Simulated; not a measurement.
Timings for C2HClS: BLYP, CCSD(T) and more

C2HClS (SMILES S=C=CCl) has 5 atoms, and is taken here as neutral and with spin multiplicity 1. A run at the CCSD(T)/def2-TZVPP level (160 basis functions) took 24 s, on 2 threads of an Arm Neoverse V1. Every run below took under a minute.

Neighbour distances: C–Cl 1.72 Å, C–S 1.55 Å, C–C 1.31 Å, C–H 1.08 Å. Single points, computed with an electronic-structure code. Each one ran with 2 threads of an Arm Neoverse V1.

Method        Basis                       Energy (hartree)  Correlation energy (hartree)  HOMO–LUMO gap (eV)  Dipole (D)  Wall time  Notes
BLYP-D4       def2-TZVPP (160 functions)  −935.18997        –                             1.72                –           1.6 s
revPBE-D4     def2-TZVPP (160 functions)  −935.04588        –                             1.73                –           1.7 s
B97M-V        def2-TZVPP (160 functions)  −934.98391        –                             2.18                –           6.5 s
r²SCAN-D4     def2-TZVPP (160 functions)  −935.10005        –                             2.00                0.99        4.0 s      also forces
CAM-B3LYP-D4  def2-TZVPP (160 functions)  −935.18159        –                             6.09                –           2.6 s
HSE06-D4      def2-TZVPP (160 functions)  −934.80090        –                             2.93                –           2.6 s
PBE0-D4       def2-TZVPP (160 functions)  −934.81994        –                             3.70                –           2.4 s
PBE-QIDH      def2-TZVPP (160 functions)  −934.62759        –                             –                   –           4.0 s      12 frozen orbitals
MP2           def2-QZVPP (284 functions)  −934.07725        −0.71667                      –                   –           11 s       12 frozen orbitals
RPA@PBE       def2-TZVPP (160 functions)  −934.35846        −1.07079                      –                   –           3.2 s      12 frozen orbitals
CCSD(T)       def2-TZVPP (160 functions)  −934.06682        −0.73311                      –                   –           24 s       12 frozen orbitals

At the same numerical settings on the same kind of machine, PBE-QIDH/def2-TZVPP took about 2.4 times as long as BLYP-D4/def2-TZVPP, RPA@PBE/def2-TZVPP about 1.9 times and CCSD(T)/def2-TZVPP about 15 times. No ratio to BLYP-D4/def2-TZVPP is drawn for r²SCAN-D4/def2-TZVPP or MP2/def2-QZVPP, since the runs differ in settings.

The CCSD(T)/def2-TZVPP run was launched with:
    dft run in.yaml --threads 2 --pin off --events-out ev --progress --plain --max-ram 4352MiB

Each time is the wall time of a single run on a shared host, where other jobs can slow it. The program was a development build of December 2026, and later builds may differ in speed. Unless noted, its times include a search for a lower state from other starts. The results hold for the settings shown, and need not be converged.
